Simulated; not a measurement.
The cost of calculations on CH5AlSiSn

CH5AlSiSn has 9 atoms, and is taken here as neutral and with spin multiplicity 1. A run at the r²SCAN-D4/def2-SVP level (101 basis functions) finished in 2.5 s, on 2 threads of an Arm Neoverse V1. Every run below took under ten seconds.

Neighbour distances include: Sn–Si 2.49 Å, Al–Sn 2.65 Å, Si–C 1.76 Å, Al–H 1.57 to 1.84 Å. Single points, computed with an electronic-structure code. Each run used 2 threads of an Arm Neoverse V1.

Method     Basis                     Energy (hartree)  Wall time  Notes
r²SCAN-D4  def2-SVP (101 functions)  −787.04560        2.5 s      no search from other starts; core potential
HF         STO-3G (55 functions)     −6528.00041       0.56 s

No ratio is drawn from the two times, since the runs differ in settings.

The r²SCAN-D4/def2-SVP run was launched with:
    dft run input.yaml --threads 2 --pin off --max-ram 4350MiB --events-out events.jsonl --progress --plain --runs-dir runs

Each time is the wall time of a single run on a shared host, where other jobs can slow it. The times of the program are those of a development build of December 2026. Unless noted, its times include a search for a lower state from other starts. Results belong to these settings; their convergence is not shown here.
